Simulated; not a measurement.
# Timings for Si2H3Cl2: r²SCAN, CCSD(T) and more

Si2H3Cl2 (SMILES Cl[SiH][SiH2]Cl) has 7 atoms, and is taken here as neutral and with spin multiplicity 2. A run at the CCSD(T)/def2-SVP level (87 basis functions) needed 9.6 s, on 2 threads of an Intel Xeon Platinum 8375C (Ice Lake). Every run below took under ten seconds.

Neighbour distances: Si–Cl 2.09 Å, Si–Si 2.35 Å, Si–H 1.49 to 1.50 Å. Single points, run with an electronic-structure code. Settings: unrestricted. Each run used 2 threads of an Intel Xeon Platinum 8375C (Ice Lake).

| Method | Basis | Energy (hartree) | Correlation energy (hartree) | Wall time | Notes |
| --- | --- | --- | --- | --- | --- |
| MP2 | def2-TZVPP (210 functions) | −1499.31857 | −0.59425 | 6.9 s | 20 frozen orbitals |
| CCSD(T) | def2-SVP (87 functions) | −1498.70109 | −0.50362 | 9.6 s | 20 frozen orbitals |

No ratio is drawn from the two times, since the runs differ in settings.

Another geometry was used too. Neighbour distances: Si–Cl 2.04 Å, Si–Si 2.29 Å, Si–H 1.47 Å. Single point, computed with an electronic-structure code. Settings: def2-SVP (87 functions); unrestricted; no search from other starts. r²SCAN-D4 took 4.8 s on 2 threads of an Intel Xeon Platinum 8375C (Ice Lake). Result: energy −1500.64991 hartree.

The CCSD(T)/def2-SVP run was launched with `dft run input.yaml --threads 2 --pin off --max-ram 4350MiB --events-out events.jsonl --progress --plain --runs-dir runs`.

Times are wall-clock times, each measured once on a shared host, where other jobs can slow it. The times of the program are those of a development build of December 2026. Unless noted, its times include a search for a lower state from other starts. The results hold for the settings shown, and need not be converged.
